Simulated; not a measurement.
# Timings for In3: r²SCANh and PBE-QIDH

In3 has 3 atoms, and is taken here with a charge of +2 and with spin multiplicity 2. A run at the PBE-QIDH/def2-mTZVP level (108 basis functions) finished in 8.0 s, on 2 threads of an AMD EPYC 7R43 (Zen 3). Every run below took under five minutes.

No bond of normal length joins In, In and In, which come within 3.64 Å. Single points, computed with an electronic-structure code. Settings: def2-mTZVP (108 functions); unrestricted; core potential. Each run used 2 threads of an AMD EPYC 7R43 (Zen 3).

| Method | Energy (hartree) | Wall time | Notes |
| --- | --- | --- | --- |
| r²SCANh-D3(BJ)-ATM | −570.02993 | 65 s | density fitting |
| PBE-QIDH | −569.05695 | 8.0 s | 12 frozen orbitals; no search from other starts |

No cost ratio is given, since the runs differ in settings.

The PBE-QIDH run was launched with `dft run in.yaml --threads 2 --pin off --events-out ev --progress --plain --max-ram 4352MiB`.

Each time is the wall time of a single run on a host shared with other jobs, which makes it rough. The times of the program are those of a development build of December 2026. Unless noted, its times include a search for a lower state from other starts. The results hold for the settings shown, and need not be converged.
